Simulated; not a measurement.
# Sn15Ge at 2 levels of theory: results, times and hardware

The system is a periodic cell of composition Sn15Ge. A run at the r²SCAN level (128 atoms, 1×1×1 k mesh) took 18 s, on one NVIDIA GB200 GPU and 8 threads of an Arm Neoverse V2. Every run below took under a minute.

Cell: 128 atoms, space group P1, edges of 18.341 Å, angles of 60°, 34.08 Å³ per atom. Single point with forces, populations and analysis of states, computed with an electronic-structure code. Settings: plane waves to 500 eV with PAW; a 1×1×1 k mesh; no spin polarisation. r²SCAN took 18 s on one NVIDIA GB200 GPU and 8 threads of an Arm Neoverse V2. Result: no gap, largest force 0.101 eV/Å.

Starting cell: 128 atoms, space group P1, edges of 18.350 Å, angles of 60°, 34.13 Å³ per atom. Relaxation of the atoms and part of the cell, computed with an electronic-structure code. Further output: populations. Settings: plane waves to 420 eV with PAW; a 1×1×1 shifted k mesh; no spin polarisation. PBEsol took 13 s on one NVIDIA GB200 GPU and 8 threads of an Arm Neoverse V2. Result: relaxed volume 34.08 Å³/atom, gap 0.04 eV.

The r²SCAN run was launched with `dft run in.yaml --threads 8 --pin off --max-ram 118750MiB --runs-dir r --events-out ev --progress --plain --backend cuda --devices 0, --max-vram 170GiB`.

Times are wall-clock times, each measured once on a host shared with other jobs, which makes it rough. Other jobs may have used the GPU too. The times of the program are those of a development build of December 2026. Gaps are read on the k mesh, which can miss the band edges. The results hold for the settings shown, and need not be converged.
